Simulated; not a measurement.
CuO2 at 6 levels of theory: results, times and hardware

CuO2 has 3 atoms, and is taken here as neutral and with spin multiplicity 2. A run at the CCSD(T)/def2-TZVPP level (126 basis functions) needed 94 s, on 2 threads of an Arm Neoverse V2, building on an earlier run.

Neighbour distances: Cu–O 1.70 to 1.71 Å. Single points, run with an electronic-structure code. Settings: unrestricted; no search from other starts; started from an earlier run. Hardware for each run: 2 threads of an Arm Neoverse V2.

Method     Basis                       Energy (hartree)  Correlation energy (hartree)  Dipole (D)  Wall time  Notes
PBE-D4     def2-TZVP (107 functions)   −1790.50359       –                             0.34        6.5 s      also forces
revPBE-D4  def2-TZVP (107 functions)   −1790.75735       –                             –           6.5 s
r²SCAN-D4  def2-TZVP (107 functions)   −1790.81140       –                             –           43 s
BHLYP-D4   def2-TZVP (107 functions)   −1790.73387       –                             –           14 s
PBE0-D4    def2-TZVP (107 functions)   −1790.46458       –                             –           12 s
CCSD(T)    def2-TZVPP (126 functions)  −1789.46442       −0.81910                      –           94 s       11 frozen orbitals

No ratio to PBE-D4/def2-TZVP is drawn for the higher levels, since the runs differ in settings. ⟨S²⟩ of the unrestricted determinant reaches 1.77, against 0.75 for a pure spin state.

The CCSD(T)/def2-TZVPP run was launched with:
    dft run in.yaml --threads 2 --pin off --events-out ev --progress --plain --max-ram 4352MiB

Times are wall-clock times, each measured once on a shared host, where other jobs can slow it. The program was a development build of December 2026, and later builds may differ in speed. Results belong to these settings; their convergence is not shown here.
